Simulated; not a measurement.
# What HF and r²SCAN cost for C5H6BCl

C5H6BCl (SMILES BC1=CCC=C1Cl) has 13 atoms, and is taken here as neutral and with spin multiplicity 1. A run at the r²SCAN-D4/def2-SVP level (132 basis functions) took 2.9 s, on 2 threads of an Arm Neoverse V2. Every run below took under ten seconds.

Neighbour distances include: C–Cl 1.71 Å, C–C 1.34 to 1.49 Å, B–C 1.54 Å, C–H 1.07 to 1.09 Å. Single points, computed with an electronic-structure code. Each run used 2 threads of an Arm Neoverse V2.

| Method | Basis | Energy (hartree) | HOMO–LUMO gap (eV) | Wall time | Notes |
| --- | --- | --- | --- | --- | --- |
| r²SCAN-D4 | def2-SVP (132 functions) | −678.66850 | 3.04 | 2.9 s | no search from other starts |
| HF | STO-3G (45 functions) | −669.41170 | – | 0.22 s |  |

No cost ratio is given, since the runs differ in settings.

The r²SCAN-D4/def2-SVP run was launched with `dft run input.yaml --threads 2 --pin off --max-ram 5220MiB --events-out events.jsonl --progress --plain --runs-dir runs`.

Times are wall-clock times, each measured once on a shared host, where other jobs can slow it. The times of the program are those of a development build of December 2026. Unless noted, its times include a search for a lower state from other starts. The results hold for the settings shown, and need not be converged.
